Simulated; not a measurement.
# C5H7ClO3 at 3 levels of theory: results, times and hardware

C5H7ClO3 (SMILES O=C1OCCC(CCl)O1) has 16 atoms, and is taken here as neutral and with spin multiplicity 1. A run at the CCSD(T)/def2-SVP level (165 basis functions) needed 74 s, on 4 threads of an Arm Neoverse V2.

Neighbour distances: C–Cl 1.79 Å, C–O 1.19 to 1.44 Å, C–C 1.51 to 1.52 Å, C–H 1.10 to 1.11 Å. Single points, computed with an electronic-structure code. Each one ran with 4 threads of an Arm Neoverse V2.
- MP2 (def2-TZVPP, 388 functions; 13 frozen orbitals): 13 s; energy −879.39607 hartree, correlation energy −1.69869 hartree
- CCSD(T) (def2-SVP, 165 functions; 13 frozen orbitals): 74 s; energy −878.50324 hartree, correlation energy −1.45192 hartree

No cost ratio is given, since the runs differ in settings.

Another geometry was used too. Neighbour distances: C–Cl 1.77 Å, C–O 1.19 to 1.43 Å, C–C 1.52 to 1.53 Å, C–H 1.09 to 1.10 Å. Single point, run with an electronic-structure code. Settings: def2-SVP (165 functions); no search from other starts. r²SCAN-D4 took 2.5 s on 4 threads of an Arm Neoverse V2. Result: energy −879.92174 hartree.

The CCSD(T)/def2-SVP run was launched with `dft run input.yaml --threads 4 --pin off --max-ram 7830MiB --events-out events.jsonl --progress --plain --runs-dir runs`.

Each time is the wall time of a single run on a host shared with other jobs, which makes it rough. The times of the program are those of a development build of December 2026. Unless noted, its times include a search for a lower state from other starts. Results belong to these settings; their convergence is not shown here.
